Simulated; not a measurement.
# The cost of calculations on W2Si2

W2Si2 has 4 atoms, and is taken here with a charge of −1 and with spin multiplicity 2. A run at the PBE0-D4/def2-TZVPD level (172 basis functions) finished in 18 s, on 4 threads of an Arm Neoverse V1, building on an earlier run. Every run below took under a minute.

Neighbour distances: W–W 2.24 Å, W–Si 2.45 to 2.51 Å, Si–Si 2.26 Å. Single points, computed with an electronic-structure code. Settings: def2-TZVPD (172 functions); unrestricted; no search from other starts; core potential; started from an earlier run. Hardware for each run: 4 threads of an Arm Neoverse V1.
- PBE-D4 (also forces): 9.0 s; energy −712.92854 hartree
- r²SCAN-D4: 16 s; energy −713.12972 hartree
- LC-ωPBE: 17 s; energy −712.84462 hartree
- PBE0-D4: 18 s; energy −712.84163 hartree
- r²SCAN0-D4: 38 s; energy −712.98794 hartree

No ratio to PBE-D4 is drawn for the higher levels, since the runs differ in settings. The highest filled level lies above zero in at least one run, where the extra charge is then held only by the finite basis. ⟨S²⟩ of the unrestricted determinant reaches 3.00, against 0.75 for a pure spin state.

The PBE0-D4 run was launched with `dft run in.yaml --threads 4 --pin off --events-out ev --progress --plain --max-ram 3916MiB`.

Each time is the wall time of a single run on a shared host, where other jobs can slow it. The program was a development build of December 2026, and later builds may differ in speed. The results hold for the settings shown, and need not be converged.
